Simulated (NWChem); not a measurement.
# How long does B3LYP take for Si2H2OCl2F2?

Si2H2OCl2F2 (SMILES F[Si](F)(Cl)O[SiH2]Cl) has 9 atoms, and is taken here as neutral and with spin multiplicity 1. A run at the B3LYP/6-31G* level (125 basis functions) finished in 50 s in NWChem, on 1 thread of an AMD EPYC 7R13 (Zen 3).

Neighbour distances: Si–Cl 2.01 to 2.04 Å, Si–F 1.57 Å, Si–O 1.60 to 1.64 Å, Si–H 1.47 to 1.48 Å. Single points with forces, computed with NWChem 7.3.0. Hardware for each run: 1 thread of an AMD EPYC 7R13 (Zen 3).

| Method | Basis | Energy (hartree) | HOMO–LUMO gap (eV) | Dipole (D) | Wall time | Notes |
| --- | --- | --- | --- | --- | --- | --- |
| HF | 3-21G (83 functions) | −1763.12899 | 16.29 | 3.08 | 8.4 s |  |
| B3LYP | 6-31G* (125 functions) | −1775.80751 | 8.83 | 1.94 | 50 s | Cartesian functions |

No cost ratio is given, since the runs differ in settings.

The B3LYP/6-31G* run was launched with `nwchem struct.nw > struct.out`.

Times are wall-clock times, each measured once on a host shared with other jobs, which makes it rough. Results belong to these settings; their convergence is not shown here.
